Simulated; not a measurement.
# What PBE and CCSDT(Q) cost for GeSi

GeSi has 2 atoms, and is taken here with a charge of −1 and with spin multiplicity 6, which need not be its ground state. A run at the CCSDT(Q)/aug-cc-pVDZ level (63 basis functions) took 97 s, on 1 thread of an Intel Xeon at 2.5 GHz. Every run below took under five minutes.

Neighbour distances: Ge–Si 2.46 Å. Single points, run with an electronic-structure code. Settings: unrestricted.

| Method | Basis | Energy (hartree) | Correlation energy (hartree) | Wall time | Hardware | Notes |
| --- | --- | --- | --- | --- | --- | --- |
| PBE | aug-cc-pVDZ (63 functions) | −2365.90313 | – | 13 s | 1 thread, Intel Xeon at 2.5 GHz |  |
| revPBE | aug-cc-pVDZ (63 functions) | −2366.14936 | – | 12 s | 1 thread, Intel Xeon at 2.5 GHz |  |
| r²SCAN | aug-cc-pVDZ (63 functions) | −2366.32504 | – | 17 s | 1 thread, Intel Xeon at 2.5 GHz |  |
| HF | aug-cc-pVDZ (63 functions) | −2364.20345 | – | 15 s | 1 thread, Intel Xeon at 2.5 GHz |  |
| B3LYP | aug-cc-pVDZ (63 functions) | −2366.42064 | – | 19 s | 1 thread, Intel Xeon at 2.5 GHz |  |
| PBE0 | aug-cc-pVDZ (63 functions) | −2365.98303 | – | 10 s | 1 thread, Intel Xeon at 2.5 GHz |  |
| ωB97M-V | aug-cc-pVDZ (63 functions) | −2366.22528 | – | 25 s | 1 thread, Intel Xeon at 2.5 GHz |  |
| B2PLYP | aug-cc-pVDZ (63 functions) | −2365.81661 | – | 11 s | 1 thread, Intel Xeon at 2.5 GHz | 19 frozen orbitals |
| RPA@PBE | aug-cc-pVDZ (63 functions) | −2364.42749 | −0.24334 | 25 s | 1 thread, Intel Xeon at 2.5 GHz | 19 frozen orbitals |
| CCSD(T) | aug-cc-pVDZ (63 functions) | −2364.35790 | −0.15445 | 37 s | 1 thread, Intel Xeon at 2.5 GHz | 19 frozen orbitals |
| CCSD(T) | aug-cc-pVTZ (109 functions) | −2364.46137 | −0.18236 | 18 s | 1 × NVIDIA H100 + 2 threads, AMD EPYC 7R13 (Zen 3) | 19 frozen orbitals; also forces |
| CCSDT(Q) | aug-cc-pVDZ (63 functions) | −2364.35952 | −0.15606 | 97 s | 1 thread, Intel Xeon at 2.5 GHz | 19 frozen orbitals |

No ratio to PBE/aug-cc-pVDZ is drawn for the higher levels, because of different hardware or settings or searches for a lower state. The highest filled level lies above zero in at least one run, where the extra charge is then held only by the finite basis. CCSDT(Q)/aug-cc-pVDZ lies 1.62 millihartree below CCSD(T)/aug-cc-pVDZ. A busy host probably lengthened several of these runs.

The CCSDT(Q)/aug-cc-pVDZ run was launched with `dft run in.yaml --threads 1 --pin off --events-out ev --progress --plain --max-ram 2393MiB`.

Times are wall-clock times, each measured once on a host shared with other jobs, which makes it rough. Other jobs may have used the GPU too. The program was a development build of December 2026, and later builds may differ in speed. Unless noted, its times include a search for a lower state from other starts. The results hold for the settings shown, and need not be converged.
